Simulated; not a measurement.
# CH6FSi2 at 2 levels of theory: results, times and hardware

CH6FSi2 has 10 atoms, and is taken here with a charge of −1 and with spin multiplicity 1. A run at the r²SCAN-D4/def2-SVPD level (139 basis functions) needed 2.6 s, on 2 threads of an Arm Neoverse V2.

Neighbour distances include: Si–Si 2.62 Å, Si–F 1.73 Å, Si–C 1.87 to 1.92 Å, Si–H 1.47 to 1.52 Å. Single points, computed with an electronic-structure code. Hardware for each run: 2 threads of an Arm Neoverse V2.

| Method | Basis | Energy (hartree) | Wall time | Notes |
| --- | --- | --- | --- | --- |
| r²SCAN-D4 | def2-SVPD (139 functions) | −720.19210 | 2.6 s | no search from other starts |
| HF | STO-3G (34 functions) | −709.95516 | 0.12 s |  |

No ratio is drawn from the two times, since the runs differ in settings.

The r²SCAN-D4/def2-SVPD run was launched with `dft run input.yaml --threads 2 --pin off --max-ram 4350MiB --events-out events.jsonl --progress --plain --runs-dir runs`.

Each time is the wall time of a single run on a host shared with other jobs, which makes it rough. The times of the program are those of a development build of December 2026. Unless noted, its times include a search for a lower state from other starts. The results hold for the settings shown, and need not be converged.
